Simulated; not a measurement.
# The cost of calculations on CCl2FSi

CCl2FSi (SMILES F[Si]=C(Cl)Cl) has 5 atoms, and is taken here as neutral and with spin multiplicity 2. A run at the MP2/def2-TZVPP level (188 basis functions) needed 81 s, on 1 thread of an Intel Xeon at 2.5 GHz (Skylake/Cascade Lake). Every run below took under five minutes.

Neighbour distances: C–Cl 1.73 to 1.74 Å, Si–F 1.63 Å, Si–C 1.91 Å. Single points, run with an electronic-structure code. Settings: unrestricted. Each one ran with 1 thread of an Intel Xeon at 2.5 GHz (Skylake/Cascade Lake).

| Method | Basis | Energy (hartree) | Correlation energy (hartree) | Wall time | Notes |
| --- | --- | --- | --- | --- | --- |
| MP2 | def2-TZVPP (188 functions) | −1346.16790 | −0.85428 | 81 s | 17 frozen orbitals |
| CCSD(T) | def2-SVP (82 functions) | −1345.41483 | −0.70162 | 38 s | 17 frozen orbitals |

No cost ratio is given, since the runs differ in settings.

Another geometry was used too. Neighbour distances: C–Cl 1.67 Å, Si–F 1.60 Å, Si–C 2.12 Å. Single point, computed with an electronic-structure code. Settings: def2-TZVPD (212 functions); unrestricted; no search from other starts. PBE0 took 15 s on 1 thread of an Intel Xeon Platinum 8259CL (Cascade Lake). Result: energy −1347.32877 hartree.

Another geometry was used too. Neighbour distances: C–Cl 1.72 Å, Si–F 1.63 Å, Si–C 1.87 Å. Single point, computed with an electronic-structure code. Settings: def2-SVP (82 functions); unrestricted; no search from other starts. r²SCAN-D4 took 8.7 s on 1 thread of an Intel Xeon at 2.5 GHz (Skylake/Cascade Lake). Result: energy −1347.17205 hartree.

The MP2/def2-TZVPP run was launched with `dft run input.yaml --threads 1 --pin off --max-ram 2610MiB --events-out events.jsonl --progress --plain --runs-dir runs`.

Times are wall-clock times, each measured once on a host shared with other jobs, which makes it rough. The program was a development build of December 2026, and later builds may differ in speed. Unless noted, its times include a search for a lower state from other starts. Results belong to these settings; their convergence is not shown here.
